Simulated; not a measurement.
# The cost of calculations on C3H4O3

C3H4O3 (SMILES O=CCOC=O) has 10 atoms, and is taken here as neutral and with spin multiplicity 1. A run at the CCSD(T)/def2-SVP level (104 basis functions) needed 13 s, on 2 threads of an Intel Xeon at 2.7 GHz. Every run below took under a minute.

Neighbour distances: C–O 1.21 to 1.43 Å, C–C 1.52 Å, C–H 1.11 to 1.13 Å. Single points, run with an electronic-structure code. Each one ran with 2 threads of an Intel Xeon at 2.7 GHz.

| Method | Basis | Energy (hartree) | Correlation energy (hartree) | Wall time | Notes |
| --- | --- | --- | --- | --- | --- |
| MP2 | def2-TZVPP (242 functions) | −341.81496 | −1.17051 | 7.5 s | 6 frozen orbitals |
| CCSD(T) | def2-SVP (104 functions) | −341.23885 | −1.00070 | 13 s | 6 frozen orbitals |

No cost ratio is given, since the runs differ in settings.

Another geometry was used too. Neighbour distances: C–O 1.19 to 1.42 Å, C–C 1.51 Å, C–H 1.09 to 1.11 Å. Single point, computed with an electronic-structure code. Settings: def2-SVP (104 functions); no search from other starts. r²SCAN-D4 took 1.6 s on 2 threads of an Intel Xeon at 2.7 GHz. Result: energy −341.93994 hartree.

The CCSD(T)/def2-SVP run was launched with `dft run input.yaml --threads 2 --pin off --max-ram 4350MiB --events-out events.jsonl --progress --plain --runs-dir runs`.

Each time is the wall time of a single run on a shared host, where other jobs can slow it. The times of the program are those of a development build of December 2026. Unless noted, its times include a search for a lower state from other starts. Results belong to these settings; their convergence is not shown here.
